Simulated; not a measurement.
# C3H7FMgO: results and run times by method

C3H7FMgO has 13 atoms, and is taken here as neutral and with spin multiplicity 3, which need not be its ground state. A run at the CCSD(T)/def2-SVP level (123 basis functions) took 3.1 min, on 2 threads of an AMD EPYC 7R43 (Zen 3). Every run below took under five minutes.

Neighbour distances include: Mg–F 2.03 Å, Mg–O 1.93 Å, C–O 1.32 Å, C–C 1.51 Å. Single points, computed with an electronic-structure code. Settings: unrestricted. Each run used 2 threads of an AMD EPYC 7R43 (Zen 3).

| Method | Basis | Energy (hartree) | Correlation energy (hartree) | Wall time | Notes |
| --- | --- | --- | --- | --- | --- |
| MP2 | def2-TZVPP (285 functions) | −492.90818 | −1.20353 | 26 s | 6 frozen orbitals |
| CCSD(T) | def2-SVP (123 functions) | −492.19126 | −0.90028 | 3.1 min | 6 frozen orbitals |

No ratio is drawn from the two times, since the runs differ in settings.

The CCSD(T)/def2-SVP run was launched with `dft run input.yaml --threads 2 --pin off --max-ram 5220MiB --events-out events.jsonl --progress --plain --runs-dir runs`.

Each time is the wall time of a single run on a shared host, where other jobs can slow it. The times of the program are those of a development build of December 2026. Unless noted, its times include a search for a lower state from other starts. The results hold for the settings shown, and need not be converged.
